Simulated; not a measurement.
# Timings for SnSiBrCl2: PBE0, CCSD(T) and more

SnSiBrCl2 has 5 atoms, and is taken here with a charge of +1 and with spin multiplicity 1. A run at the CCSD(T)/def2-SVP level (112 basis functions) took 8.1 s, on 2 threads of an Intel Xeon Platinum 8259CL (Cascade Lake). Every run below took under a minute.

Neighbour distances: Sn–Br 2.75 Å, Sn–Si 2.64 Å, Si–Br 2.41 Å, Si–Cl 2.02 Å. Single points, computed with an electronic-structure code. Settings: core potential. Hardware for each run: 2 threads of an Intel Xeon Platinum 8259CL (Cascade Lake).

| Method | Basis | Energy (hartree) | Correlation energy (hartree) | HOMO–LUMO gap (eV) | Wall time | Notes |
| --- | --- | --- | --- | --- | --- | --- |
| PBE0 | def2-TZVPD (248 functions) | −3997.56729 | – | 3.41 | 17 s | also forces |
| MP2 | def2-TZVPP (224 functions) | −3994.68377 | −1.04336 | – | 11 s | 28 frozen orbitals |
| CCSD(T) | def2-SVP (112 functions) | −3993.60468 | −0.71413 | – | 8.1 s | 28 frozen orbitals |

No ratio to PBE0/def2-TZVPD is drawn for MP2/def2-TZVPP or CCSD(T)/def2-SVP, since the runs differ in settings.

The CCSD(T)/def2-SVP run was launched with `dft run input.yaml --threads 2 --pin off --max-ram 4350MiB --events-out events.jsonl --progress --plain --runs-dir runs`.

Times are wall-clock times, each measured once on a shared host, where other jobs can slow it. The program was a development build of December 2026, and later builds may differ in speed. Unless noted, its times include a search for a lower state from other starts. The results hold for the settings shown, and need not be converged.
